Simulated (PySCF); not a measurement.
The cost of calculations on C5H8BPS

C5H8BPS (SMILES Cc1ccc(BP)s1) has 16 atoms, and is taken here as neutral and with spin multiplicity 1. An NMR calculation at the PBE0/pcSseg-1 level (190 basis functions) finished in 31 s in PySCF, on 1 thread of an Arm Neoverse V1. Every run below took under a minute.

Neighbour distances include: C–S 1.72 to 1.75 Å, B–P 1.88 Å, C–C 1.37 to 1.49 Å, B–C 1.52 Å. NMR calculations with field gradients and a triplet excitation, computed with PySCF 2.14.0 (with in-house routines). Settings: pcSseg-1 (190 functions); density fitting. Each one ran with 1 thread of an Arm Neoverse V1.

Method   Mean C shielding (ppm)  Mean H shielding (ppm)  HOMO–LUMO gap (eV)  Wall time  Notes
HCTH407  63.3                    27.18                   3.17                25 s       continuum solvent, cyclohexane
PW91     56.0                    27.04                   3.11                26 s       continuum solvent, tetrahydrofuran
PBE0     61.3                    27.20                   4.84                31 s

No ratio to HCTH407 is drawn for PBE0, since the runs differ in settings.

Times are wall-clock times, each measured once on a shared host, where other jobs can slow it. The results hold for the settings shown, and need not be converged.
